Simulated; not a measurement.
# What PBE and HSE06 cost for YSe2

The system is a crystal of composition YSe2. A run at the HSE06 level (3 atoms, 6×6×6 k mesh) finished in 1.9 min, on 2 threads of an Arm Neoverse V1. Every run below took under five minutes.

Cell: 3 atoms, space group R-3m, edges of 5.781 Å, angles of 44.1°, 28.33 Å³ per atom. Single points with forces, stress, populations and fields on a grid, computed with an electronic-structure code. Settings: no spin polarisation. Each one ran with 2 threads of an Arm Neoverse V1.

| Method | Basis | k mesh | Gap (eV) | Pressure (GPa) | Largest force (eV/Å) | Wall time | Notes |
| --- | --- | --- | --- | --- | --- | --- | --- |
| PBE | PAW, 420 eV | 10×10×10 | none | 0.0 | 0.000 | 39 s | also bands on a path, DOS and Bader charges |
| r²SCAN | PAW, 500 eV | 10×10×10 | none | −0.4 | 0.084 | 23 s |  |
| HSE06 | PAW, 420 eV | 6×6×6 | none | −0.8 | 0.148 | 1.9 min |  |

No ratio to PBE is drawn for r²SCAN or HSE06, since the runs differ in settings.

The HSE06 run was launched with `dft run input.yaml --threads 2 --pin off --max-ram 2662MiB --backend cpu --events-out ev --progress --plain --runs-dir out`.

Times are wall-clock times, each measured once on a host shared with other jobs, which makes it rough. The program was a development build of December 2026, and later builds may differ in speed. Results belong to these settings; their convergence is not shown here.
